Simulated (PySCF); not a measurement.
# Timings for C2H10Ga2O2: OLYP and PBE0

C2H10Ga2O2 has 16 atoms, and is taken here as neutral and with spin multiplicity 1. A TDDFT calculation at the PBE0/def2-SVPD level (242 basis functions) needed 41 s in PySCF, on 1 thread of an AMD EPYC 7B13 (Zen 3).

Neighbour distances include: Ga–Ga 2.99 Å, Ga–O 1.96 Å, C–O 1.43 Å, Ga–H 1.54 to 1.55 Å. TDDFT calculations with polarisability, computed with PySCF 2.14.0 (with in-house routines). Settings: def2-SVPD (242 functions); density fitting. Each run used 1 thread of an AMD EPYC 7B13 (Zen 3).
- OLYP (6 singlets): 47 s; lowest singlet excitation 5.03 eV, HOMO–LUMO gap 4.97 eV
- PBE0 (6 singlets and 2 triplets): 41 s; lowest singlet excitation 5.76 eV, HOMO–LUMO gap 6.97 eV

No ratio is drawn from the two times, since the runs differ in settings.

Times are wall-clock times, each measured once on a host shared with other jobs, which makes it rough. The results hold for the settings shown, and need not be converged.
